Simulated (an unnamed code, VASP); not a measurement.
What PBE and r²SCAN cost for Pb2

The system is a slab of composition Pb2. A run at the r²SCAN level (2 atoms, 3×5×1 shifted k mesh) took 3.1 min in VASP, with 1 MPI rank on an AMD EPYC 9R45 (Zen 5).

Starting cell: 2 atoms, edges of 4.955, 4.955 and 17.584 Å, angles of 90°, 90° and 120°. Relaxation of the atoms and part of the cell, run with the unnamed code. Settings: plane waves to 420 eV with PAW; a 9×9×1 k mesh; no spin polarisation; PBE-D3(BJ). Result: no gap.

Another structure of this composition: 2 atoms, edges of 6.440, 3.447 and 17.284 Å, angles of 90°, 90° and 104.1°. Single point with forces and stress, run with VASP 6.6.1. Settings: plane waves to 440 eV with PAW (Pb_d); a 3×5×1 shifted k mesh; no spin polarisation. r²SCAN took 3.1 min with 1 MPI rank on an AMD EPYC 9R45 (Zen 5). Result: no gap, largest force 0.330 eV/Å.

The time of r²SCAN includes a first step with PBE, which took 37 s.

Each step of the r²SCAN run was launched with:
    mpirun -np 1 vasp_std > vasp.out

Each time is the wall time of a single run on a host shared with other jobs, which makes it rough. The results hold for the settings shown, and need not be converged.
